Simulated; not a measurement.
How long does CCSDT(Q) take for GeSO?

GeSO has 3 atoms, and is taken here as neutral and with spin multiplicity 1. A run at the CCSDT(Q)/cc-pVDZ level (59 basis functions) finished in 30 s, on 1 thread of an AMD EPYC 7B13 (Zen 3). Every run below took under a minute.

Neighbour distances: Ge–S 2.32 Å, Ge–O 1.73 Å. Single points, run with an electronic-structure code. Settings: cc-pVDZ (59 functions). Each run used 1 thread of an AMD EPYC 7B13 (Zen 3).

Method    Energy (hartree)  Correlation energy (hartree)  Dipole (D)  Wall time  Notes
BLYP      −2550.41171       –                             –           11 s       unrestricted
PBE       −2549.79314       –                             –           12 s       unrestricted
B97M-V    −2549.82073       –                             –           48 s       unrestricted
r²SCAN    −2550.26629       –                             2.51        59 s       unrestricted; also forces
HF        −2547.69653       –                             –           11 s       unrestricted
B3LYP     −2550.40070       –                             –           14 s       unrestricted
PBE0      −2549.85418       –                             2.71        16 s       unrestricted; also forces
ωB97M-V   −2550.18429       –                             2.84        31 s       unrestricted; also forces
B2PLYP    −2549.71740       –                             –           21 s       20 frozen orbitals; unrestricted
RPA@PBE   −2548.24755       −0.64877                      –           16 s       20 frozen orbitals; unrestricted
CCSD(T)   −2548.13338       −0.48838                      –           12 s       no frozen orbitals
CCSDT(Q)  −2548.10387       −0.45886                      –           30 s       20 frozen orbitals

At the same numerical settings on the same kind of machine, CCSDT(Q) took about 2.5 times as long as CCSD(T). ⟨S²⟩ of the unrestricted determinant reaches 0.87, against 0.00 for a pure spin state.

The CCSDT(Q) run was launched with:
    dft run in.yaml --threads 1 --pin off --events-out ev --progress --plain --max-ram 2393MiB

Times are wall-clock times, each measured once on a shared host, where other jobs can slow it. The times of the program are those of a development build of December 2026. Unless noted, its times include a search for a lower state from other starts. The results hold for the settings shown, and need not be converged.
